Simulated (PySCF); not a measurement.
# C6H8: results and run times by method

C6H8 (SMILES C=CC1CC1=C) has 14 atoms, and is taken here as neutral and with spin multiplicity 1. An NMR calculation at the PBE0/pcSseg-1 level (142 basis functions) took 15 s in PySCF, on 1 thread of an Intel Xeon Platinum 8488C (Sapphire Rapids). Every run below took under a minute.

Neighbour distances: C–C 1.31 to 1.53 Å, C–H 1.08 Å. NMR calculations with field gradients, computed with PySCF 2.14.0 (with in-house routines). Settings: density fitting. Each one ran with 1 thread of an Intel Xeon Platinum 8488C (Sapphire Rapids).

| Method | Basis | Mean C shielding (ppm) | Mean H shielding (ppm) | HOMO–LUMO gap (eV) | Wall time |
| --- | --- | --- | --- | --- | --- |
| CAM-B3LYP | pcseg-1 (124 functions) | 102.4 | 27.88 | 9.48 | 14 s |
| PBE0 | pcSseg-1 (142 functions) | 93.0 | 27.65 | 7.02 | 15 s |

No ratio is drawn from the two times, since the runs differ in settings.

Times are wall-clock times, each measured once on a shared host, where other jobs can slow it. The results hold for the settings shown, and need not be converged.
